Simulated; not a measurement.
# What PBE and CCSD(T) cost for C2H5Si

C2H5Si has 8 atoms, and is taken here with a charge of −1 and with spin multiplicity 1. A run at the CCSD(T)/def2-TZVPPD level (207 basis functions) took 49 s, on 2 threads of an Arm Neoverse V1.

Neighbour distances: Si–C 1.91 Å, C–C 1.22 Å, Si–H 1.53 to 1.59 Å, C–H 1.07 Å. Single points, computed with an electronic-structure code. Settings: def2-TZVPPD (207 functions). Each run used 2 threads of an Arm Neoverse V1.
- PBE-D4: 2.4 s; energy −368.39468 hartree
- r²SCAN-D4: 4.9 s; energy −368.57449 hartree
- B3LYP-D4: 3.4 s; energy −368.69553 hartree
- PBE0-D4: 3.2 s; energy −368.42896 hartree, HOMO–LUMO gap 4.40 eV
- ωB97M-V: 11 s; energy −368.58481 hartree
- CCSD(T) (7 frozen orbitals): 49 s; energy −368.03169 hartree, correlation energy −0.53300 hartree

At the same numerical settings on the same kind of machine, r²SCAN-D4 took about 2.0 times as long as PBE-D4, ωB97M-V about 4.6 times and CCSD(T) about 20 times.

The CCSD(T) run was launched with `dft run in.yaml --threads 2 --pin off --events-out ev --progress --plain --max-ram 4352MiB`.

Each time is the wall time of a single run on a host shared with other jobs, which makes it rough. The times of the program are those of a development build of December 2026. Unless noted, its times include a search for a lower state from other starts. The results hold for the settings shown, and need not be converged.
